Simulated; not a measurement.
# What PBE and PBE0 cost for Sn3O3F6

Sn3O3F6 has 12 atoms, and is taken here as neutral and with spin multiplicity 3, which need not be its ground state. A run at the PBE0-D4/def2-SVP level (204 basis functions) took 64 s, on 4 threads of an Arm Neoverse V1. Every run below took under five minutes.

Neighbour distances: Sn–Sn 3.47 Å, Sn–F 1.93 to 1.94 Å, Sn–O 1.99 Å. Single points, computed with an electronic-structure code. Settings: def2-SVP (204 functions); unrestricted; no search from other starts; core potential. Each run used 4 threads of an Arm Neoverse V1.

| Method | Energy (hartree) | Wall time | Notes |
| --- | --- | --- | --- |
| PBE-D4 | −1466.30985 | 16 s | started from an earlier run |
| r²SCAN-D4 | −1466.95775 | 42 s | started from an earlier run |
| PBE0-D4 | −1466.26118 | 64 s |  |

No ratio to PBE-D4 is drawn for r²SCAN-D4 or PBE0-D4, because of different settings or a start from an earlier run.

The PBE0-D4 run was launched with `dft run in.yaml --threads 4 --pin off --events-out ev --progress --plain --max-ram 6963MiB`.

Times are wall-clock times, each measured once on a host shared with other jobs, which makes it rough. The times of the program are those of a development build of December 2026. The results hold for the settings shown, and need not be converged.
